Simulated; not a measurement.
# The cost of calculations on GaAsH4O2

GaAsH4O2 has 8 atoms, and is taken here as neutral and with spin multiplicity 1. A run at the CCSD(T)/def2-TZVPP level (214 basis functions) finished in 40 s, on 8 threads of an Intel Xeon Platinum 8488C (Sapphire Rapids). Every run below took under a minute.

Neighbour distances: Ga–As 2.40 Å, Ga–O 1.78 to 1.79 Å, As–H 1.52 Å, O–H 0.96 Å. The geometry need not be a minimum. Single points, computed with an electronic-structure code. Each one ran with 8 threads of an Intel Xeon Platinum 8488C (Sapphire Rapids).

| Method | Basis | Energy (hartree) | Correlation energy (hartree) | HOMO–LUMO gap (eV) | Wall time | Notes |
| --- | --- | --- | --- | --- | --- | --- |
| BLYP-D4 | def2-TZVPP (214 functions) | −4313.84183 | – | – | 0.75 s |  |
| PBE-D4 | def2-TZVPP (214 functions) | −4312.95472 | – | – | 0.75 s |  |
| B97M-V | def2-TZVPP (214 functions) | −4312.90435 | – | – | 2.2 s |  |
| r²SCAN-D4 | def2-TZVPP (214 functions) | −4313.64764 | – | – | 1.2 s |  |
| B3LYP-D4 | def2-TZVPP (214 functions) | −4313.84187 | – | – | 1.1 s |  |
| PBE0-D4 | def2-TZVPP (214 functions) | −4313.05491 | – | 7.02 | 1.2 s |  |
| ωB97M-V | def2-TZVPP (214 functions) | −4313.45616 | – | – | 2.8 s |  |
| B2PLYP | def2-TZVPP (214 functions) | −4312.90516 | – | – | 1.9 s | 20 frozen orbitals |
| MP2 | def2-QZVPP (412 functions) | −4311.30524 | −1.55706 | – | 7.5 s | 20 frozen orbitals |
| RPA@PBE | def2-TZVPP (214 functions) | −4311.07786 | −1.50295 | – | 2.1 s | 20 frozen orbitals |
| CCSD(T) | def2-TZVPP (214 functions) | −4310.68547 | −1.03040 | – | 40 s | 20 frozen orbitals |

At the same numerical settings on the same kind of machine, B2PLYP/def2-TZVPP took about 0.86 times as long as B97M-V/def2-TZVPP, RPA@PBE/def2-TZVPP about as long and CCSD(T)/def2-TZVPP about 18 times. A ratio under one can come from fewer iterations or a quieter host. No ratio to B97M-V/def2-TZVPP is drawn for MP2/def2-QZVPP, since the runs differ in settings.

The CCSD(T)/def2-TZVPP run was launched with `dft run in.yaml --threads 8 --pin off --events-out ev --progress --plain --max-ram 19148MiB`.

Times are wall-clock times, each measured once on a host shared with other jobs, which makes it rough. The program was a development build of December 2026, and later builds may differ in speed. Unless noted, its times include a search for a lower state from other starts. Results belong to these settings; their convergence is not shown here.
